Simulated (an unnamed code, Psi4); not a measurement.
# What PBE and CCSD(T) cost for C3H4O2

C3H4O2 has 9 atoms, and is taken here with a charge of +1 and with spin multiplicity 2. A run at the CCSD(T)/def2-SVP level (90 basis functions) took 3.0 min in the unnamed code, on 1 thread of an Intel Xeon Platinum 8259CL (Cascade Lake).

Neighbour distances: C–O 1.18 to 1.45 Å, C–C 1.52 to 1.53 Å, C–H 1.09 Å. Single points, run with the unnamed code. Settings: def2-SVP (90 functions); unrestricted. Hardware for each run: 1 thread of an Intel Xeon Platinum 8259CL (Cascade Lake).

| Method | Energy (hartree) | Correlation energy (hartree) | Wall time | Notes |
| --- | --- | --- | --- | --- |
| PBE | −266.27552 | – | 23 s |  |
| revPBE | −266.50675 | – | 22 s |  |
| r²SCAN | −266.42584 | – | 31 s |  |
| HF | −265.08382 | – | 24 s |  |
| HSE06 | −266.26032 | – | 25 s |  |
| PBE0 | −266.27295 | – | 27 s |  |
| ωB97M-V | −266.46662 | – | 1.8 min |  |
| PBE-QIDH | −266.15063 | – | 30 s | 5 frozen orbitals |
| MP2 | −265.78859 | −0.70477 | 20 s | 5 frozen orbitals |
| RPA@PBE | −266.17601 | −1.17262 | 49 s | 5 frozen orbitals |
| CCSD(T) | −265.86243 | −0.77861 | 3.0 min | 5 frozen orbitals |

No ratio to PBE is drawn for the higher levels, because of different settings or searches for a lower state. MP2 gives 91 % of the correlation energy of CCSD(T).

The geometry is the same as above. Single points, computed with Psi4 1.11. Settings: def2-SVP (90 functions); unrestricted.

| Method | Energy (hartree) | Correlation energy (hartree) | Notes |
| --- | --- | --- | --- |
| BLYP | −266.50391 | – | also forces |
| M06-L | −266.53927 | – | also forces |
| HF | −265.06172 | – | also forces |
| B3LYP | −266.54623 | – | also forces |
| DSD-PBEP86 | −266.00239 | – | 5 frozen orbitals; density fitting for correlation |
| MP2 | −265.75289 | −0.69117 | 5 frozen orbitals |
| MP3 | −265.78764 | −0.72593 | 5 frozen orbitals |
| CCSD | −265.81373 | −0.75202 | 5 frozen orbitals |

⟨S²⟩ of the unrestricted determinant reaches 0.99, against 0.75 for a pure spin state. MP2 gives 92 % of the correlation energy of CCSD. The T1 diagnostic reaches 0.050, so coupled cluster is less dependable here than usual.

The CCSD(T) run was launched with `dft run input.yaml --threads 1 --pin off --max-ram 3480MiB --events-out events.jsonl --progress --plain --runs-dir runs`.

Times are wall-clock times, each measured once on a host shared with other jobs, which makes it rough. The times of the unnamed code are those of a development build of December 2026. Unless noted, its times include a search for a lower state from other starts. The results hold for the settings shown, and need not be converged.
